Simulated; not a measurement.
# TaSeCl3: results and run times by method

TaSeCl3 has 5 atoms, and is taken here with a charge of +1 and with spin multiplicity 2. A run at the CCSD(T)/def2-SVP level (118 basis functions) took 55 s, on 4 threads of an Arm Neoverse V2, building on an earlier run. Every run below took under five minutes.

Neighbour distances: Ta–Se 2.28 Å, Ta–Cl 2.29 Å. Single points, computed with an electronic-structure code. Settings: unrestricted; no search from other starts; core potential; started from an earlier run. Each run used 4 threads of an Arm Neoverse V2.
- PBE-D4 (def2-TZVP, 199 functions): 14 s; energy −3838.27301 hartree
- r²SCAN-D4 (def2-TZVP, 199 functions): 75 s; energy −3839.08091 hartree
- PBE0-D4 (def2-TZVP, 199 functions): 69 s; energy −3838.39714 hartree
- CCSD(T) (def2-SVP, 118 functions; 24 frozen orbitals): 55 s; energy −3834.86571 hartree, correlation energy −0.94783 hartree

No ratio to PBE-D4/def2-TZVP is drawn for r²SCAN-D4/def2-TZVP, PBE0-D4/def2-TZVP or CCSD(T)/def2-SVP, because of different settings or a start from an earlier run.

The CCSD(T)/def2-SVP run was launched with `dft run in.yaml --threads 4 --pin off --events-out ev --progress --plain --max-ram 3916MiB`.

Times are wall-clock times, each measured once on a shared host, where other jobs can slow it. The program was a development build of December 2026, and later builds may differ in speed. The results hold for the settings shown, and need not be converged.
